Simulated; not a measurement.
# Si16C16NH3 at 3 levels of theory: results, times and hardware

The system is a slab of composition Si16C16NH3. A run at the HSE06-D3(BJ) level (36 atoms, 3×2×1 k mesh) needed 3.1 min, on 8 threads of an Arm Neoverse V2. Every run below took under five minutes.

Cell: 36 atoms, edges of 6.166, 8.720 and 20.124 Å, angles of 90°. Single points, computed with an electronic-structure code. Settings: a 3×2×1 k mesh; no spin polarisation. Each run used 8 threads of an Arm Neoverse V2.
- PBE-D3(BJ) (plane waves to 420 eV with PAW; also forces): 6.4 s; gap 0.43 eV, largest force 3.231 eV/Å
- r²SCAN+rVV10 (plane waves to 500 eV with PAW; also forces): 79 s; gap 0.48 eV, largest force 3.811 eV/Å
- HSE06-D3(BJ) (plane waves to 420 eV with PAW): 3.1 min; gap 0.95 eV

No ratio to PBE-D3(BJ) is drawn for r²SCAN+rVV10 or HSE06-D3(BJ), since the runs differ in settings. The gap is 0.52 eV wider with HSE06-D3(BJ) than with PBE-D3(BJ). The forces show that the atoms are well away from equilibrium.

The HSE06-D3(BJ) run was launched with `dft run input.yaml --threads 8 --pin off --max-ram 15360MiB --backend cpu --events-out ev --progress --plain --runs-dir out`.

Each time is the wall time of a single run on a host shared with other jobs, which makes it rough. The times of the program are those of a development build of December 2026. Gaps lie between the cell's highest filled and lowest empty level on the k mesh. The results hold for the settings shown, and need not be converged.
